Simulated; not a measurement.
# C3H8AlBO: results and run times by method

C3H8AlBO (SMILES [CH3][AlH][C]1(O)BC1) has 14 atoms, and is taken here as neutral and with spin multiplicity 1. A geometry optimisation at the PBE0-D4/def2-TZVP level (240 basis functions) took 4.6 min, on 4 threads of an Intel Xeon Platinum 8488C (Sapphire Rapids).

Neighbour distances at the start include: Al–C 1.97 to 1.99 Å, C–O 1.41 Å, C–C 1.55 Å, B–C 1.52 to 1.55 Å. Geometry optimisation, computed with an electronic-structure code. Settings: def2-TZVP (240 functions). PBE0-D4 took 4.6 min on 4 threads of an Intel Xeon Platinum 8488C (Sapphire Rapids). Result: energy −461.28267 hartree, dipole 1.72 D.

Neighbour distances at the start include: Al–C 1.97 to 1.99 Å, C–O 1.41 Å, C–C 1.47 Å, B–C 1.62 to 1.63 Å. Geometry optimisation, run with an electronic-structure code. Settings: def2-SVP (128 functions). PBE-D4 took 22 s on 4 threads of an Intel Xeon Platinum 8488C (Sapphire Rapids). Result: energy −460.90286 hartree, dipole 1.60 D.

The PBE0-D4/def2-TZVP run was launched with `dft run in.yaml --threads 4 --pin off --events-out ev --progress --plain --max-ram 10444MiB`.

Times are wall-clock times, each measured once on a shared host, where other jobs can slow it. The times of the program are those of a development build of December 2026. Unless noted, its times include a search for a lower state from other starts. Results belong to these settings; their convergence is not shown here.
